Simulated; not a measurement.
How long does CCSD(T) take for C4H2Cl2Sn?

C4H2Cl2Sn (SMILES C#[C][Sn]([Cl])([Cl])[C]#C) has 9 atoms, and is taken here as neutral and with spin multiplicity 1. A run at the CCSD(T)/def2-TZVPP level (286 basis functions) needed 8.1 min, on 4 threads of an AMD EPYC 7R43 (Zen 3). Every run below took under ten minutes.

Neighbour distances: Sn–Cl 2.30 Å, Sn–C 2.05 Å, C–C 1.20 Å, C–H 1.07 Å. Single points, computed with an electronic-structure code. Settings: core potential. Hardware for each run: 4 threads of an AMD EPYC 7R43 (Zen 3).

Method      Basis                       Energy (hartree)  Correlation energy (hartree)  HOMO–LUMO gap (eV)  Dipole (D)  Wall time  Notes
LDA         def2-TZVPP (286 functions)  −1283.62692       –                             4.98                –           1.8 s
BLYP-D4     def2-TZVPP (286 functions)  −1288.27686       –                             4.97                –           2.8 s
B97M-V      def2-TZVPP (286 functions)  −1288.13750       –                             5.65                –           10 s
r²SCAN-D4   def2-TZVPP (286 functions)  −1288.29416       –                             5.57                2.85        6.5 s      also forces
HSE06-D4    def2-TZVPP (286 functions)  −1287.85667       –                             6.50                –           5.5 s
PBE0-D4     def2-TZVPP (286 functions)  −1287.88257       –                             7.28                –           5.5 s
r²SCANh-D4  def2-TZVPP (286 functions)  −1288.27112       –                             6.37                –           8.0 s
B2PLYP      def2-TZVPP (286 functions)  −1287.77358       –                             –                   –           8.5 s      18 frozen orbitals
MP2         def2-QZVPP (510 functions)  −1286.64692       −1.56781                      –                   –           30 s       18 frozen orbitals
RPA@PBE     def2-TZVPP (286 functions)  −1286.93432       −1.96852                      –                   –           7.5 s      18 frozen orbitals
CCSD(T)     def2-TZVPP (286 functions)  −1286.41821       −1.37292                      –                   –           8.1 min    18 frozen orbitals

With matching settings and hardware, B2PLYP/def2-TZVPP took about 4.7 times as long as LDA/def2-TZVPP, RPA@PBE/def2-TZVPP about 4.1 times and CCSD(T)/def2-TZVPP about 270 times. No ratio to LDA/def2-TZVPP is drawn for r²SCAN-D4/def2-TZVPP or MP2/def2-QZVPP, since the runs differ in settings.

The CCSD(T)/def2-TZVPP run was launched with:
    dft run in.yaml --threads 4 --pin off --events-out ev --progress --plain --max-ram 11315MiB

Times are wall-clock times, each measured once on a shared host, where other jobs can slow it. The times of the program are those of a development build of December 2026. Unless noted, its times include a search for a lower state from other starts. Results belong to these settings; their convergence is not shown here.
